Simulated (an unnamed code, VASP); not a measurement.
# What HSE06 cost for Cd8Zn4Te12

The system is an interface cell of composition Cd8Zn4Te12. A run at the HSE06+SOC level (24 atoms, 4×4×1 k mesh) finished in 2.4 min in the unnamed code, on one NVIDIA GB200 GPU and 8 threads of an Arm Neoverse V2.

Cell: 24 atoms, edges of 4.289, 4.289 and 45.658 Å, angles of 90°, 90° and 120°. Single point with forces, populations and analysis of states, run with the unnamed code. Settings: plane waves to 420 eV with fully relativistic PAW; a 4×4×1 k mesh; noncollinear spin. HSE06+SOC took 2.4 min on one NVIDIA GB200 GPU and 8 threads of an Arm Neoverse V2. Result: gap 1.05 eV, largest force 0.053 eV/Å.

Another structure of this composition: 24 atoms, edges of 4.289, 4.289 and 45.448 Å, angles of 90°, 90° and 120°. Single point with forces, stress and fields on a grid, run with VASP 6.6.1. Settings: plane waves to 400 eV with PAW (Cd, Te, Zn); a 6×6×1 k mesh; no spin polarisation; PBEsol. Result: gap 0.34 eV, largest force 1.271 eV/Å.

The forces show that the atoms are well away from equilibrium.

The HSE06+SOC run was launched with `dft run in.yaml --threads 8 --pin off --max-ram 118750MiB --runs-dir r --events-out ev --progress --plain --backend cuda --devices 0, --max-vram 170GiB`.

Each time is the wall time of a single run on a host shared with other jobs, which makes it rough. Other jobs may have used the GPU too. The unnamed code was a development build of December 2026, and later builds may differ in speed. With spin, its times can include a search for a lower state. Gaps lie between the cell's highest filled and lowest empty level on the k mesh. The results hold for the settings shown, and need not be converged.
